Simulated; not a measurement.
# C4H8O2: results and run times by method

C4H8O2 (SMILES COC1CC1O) has 14 atoms, and is taken here as neutral and with spin multiplicity 1. A run at the CCSD(T)/def2-SVP level (124 basis functions) finished in 28 s, on 2 threads of an Arm Neoverse V2. Every run below took under a minute.

Neighbour distances: C–O 1.39 to 1.42 Å, C–C 1.51 to 1.52 Å, O–H 0.98 Å, C–H 1.10 to 1.12 Å. Single points, run with an electronic-structure code. Each run used 2 threads of an Arm Neoverse V2.
- MP2 (def2-TZVPP, 298 functions; 6 frozen orbitals): 9.9 s; energy −307.06136 hartree, correlation energy −1.15508 hartree
- CCSD(T) (def2-SVP, 124 functions; 6 frozen orbitals): 28 s; energy −306.56270 hartree, correlation energy −1.00911 hartree

No ratio is drawn from the two times, since the runs differ in settings.

Another geometry was used too. Neighbour distances: C–O 1.39 to 1.41 Å, C–C 1.50 to 1.51 Å, O–H 0.97 Å, C–H 1.08 to 1.10 Å. Single point, run with an electronic-structure code. Settings: def2-SVP (124 functions); no search from other starts. r²SCAN-D4 took 2.4 s on 2 threads of an Arm Neoverse V2. Result: energy −307.22292 hartree, HOMO–LUMO gap 6.70 eV.

The CCSD(T)/def2-SVP run was launched with `dft run input.yaml --threads 2 --pin off --max-ram 5220MiB --events-out events.jsonl --progress --plain --runs-dir runs`.

Each time is the wall time of a single run on a host shared with other jobs, which makes it rough. The times of the program are those of a development build of December 2026. Unless noted, its times include a search for a lower state from other starts. Results belong to these settings; their convergence is not shown here.
